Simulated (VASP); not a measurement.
The cost of calculations on ScGa3N2

The system is a crystal of composition ScGa3N2. A run at the r²SCAN level (6 atoms, 10×10×4 k mesh) finished in 13 min in VASP, with 1 MPI rank on an Intel Xeon.

Cell: 6 atoms, space group P4/mmm, edges of 3.028, 3.028 and 10.918 Å, angles of 90°, 16.69 Å³ per atom. Single points with forces and stress, computed with VASP 6.6.1. Settings: a 10×10×4 k mesh; no spin polarisation. Hardware for each run: 1 MPI rank on an Intel Xeon.

Method  Basis                         Gap (eV)  Pressure (GPa)  Largest force (eV/Å)  Wall time
PBE     PAW (Ga_d, N, Sc_sv), 600 eV  none      0.3             0.176                 3.2 min
r²SCAN  PAW (Ga_d, N, Sc_sv), 660 eV  none      −1.6            0.149                 13 min

No cost ratio is given, since the runs differ in settings. The time of r²SCAN includes a first step with PBE, which took 4.4 min.

Each step of the r²SCAN run was launched with:
    mpirun -np 1 vasp_std > vasp.out

Times are wall-clock times, each measured once on a shared host, where other jobs can slow it. Results belong to these settings; their convergence is not shown here.
